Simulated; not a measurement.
# The cost of calculations on C3H3CuN2

C3H3CuN2 has 9 atoms, and is taken here as neutral and with spin multiplicity 1. A geometry optimisation at the PBE0-D4/def2-SVP level (116 basis functions) took 49 s, on 1 thread of an Arm Neoverse V2.

Neighbour distances at the start: Cu–C 1.82 to 1.87 Å, C–N 1.18 to 1.41 Å, C–H 1.11 Å. Geometry optimisations, computed with an electronic-structure code. Settings: def2-SVP (116 functions).

| Method | Energy (hartree) | Dipole (D) | Wall time | Hardware |
| --- | --- | --- | --- | --- |
| PBE-D4 | −1865.22447 | 11.81 | 15 s | 1 thread, Intel Xeon 6975P-C (Granite Rapids) |
| PBE0-D4 | −1865.22461 | 12.69 | 49 s | 1 thread, Arm Neoverse V2 |

No cost ratio is given, since the runs differ in hardware.

The PBE0-D4 run was launched with `dft run input.yaml --threads 1 --pin off --max-ram 2560MiB --backend cpu --events-out ev --progress --plain --runs-dir out`.

Each time is the wall time of a single run on a host shared with other jobs, which makes it rough. The program was a development build of December 2026, and later builds may differ in speed. Unless noted, its times include a search for a lower state from other starts. Results belong to these settings; their convergence is not shown here.
